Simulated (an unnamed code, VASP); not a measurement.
# How long does r²SCAN take for Ba2SrP2?

The system is a crystal of composition Ba2SrP2. A run at the r²SCAN level (5 atoms, 12×12×6 k mesh) took 26 min in VASP, with 1 MPI rank on an AMD EPYC (Zen 5).

Cell: 5 atoms, space group P-3m1, edges of 5.323, 5.323 and 7.005 Å, angles of 90°, 90° and 120°, 34.37 Å³ per atom. Single points with forces and stress, run with VASP 6.6.1. Settings: a 12×12×6 k mesh; no spin polarisation.
- PBE (plane waves to 520 eV with PAW (Ba_sv, P, Sr_sv)): 14 min with 1 MPI rank on a virtual AMD Turin; gap 0.50 eV, pressure 0.5 GPa, largest force 0.025 eV/Å
- r²SCAN (plane waves to 550 eV with PAW (Ba_sv, P, Sr_sv)): 26 min with 1 MPI rank on an AMD EPYC (Zen 5); gap 0.70 eV, pressure 0.5 GPa, largest force 0.024 eV/Å

No ratio is drawn from the two times, since the runs differ in hardware and settings. The time of r²SCAN includes a first step with PBE, which took 6.1 min. A busy host probably lengthened the run of PBE.

Starting cell: 5 atoms, space group P-3m1, edges of 5.273, 5.273 and 6.790 Å, angles of 90°, 90° and 120°, 32.70 Å³ per atom. Relaxation of cell and atoms, computed with the unnamed code. Settings: plane waves to 500 eV with PAW; a 6×6×4 k mesh; no spin polarisation; r²SCAN+rVV10. Result: relaxed volume 33.76 Å³/atom, gap 0.62 eV.

Each step of the r²SCAN run was launched with `mpirun -np 1 vasp_std > vasp.out`.

Each time is the wall time of a single run on a host shared with other jobs, which makes it rough. The unnamed code was a development build of December 2026. Gaps are read on the k mesh, which can miss the band edges. The results hold for the settings shown, and need not be converged.
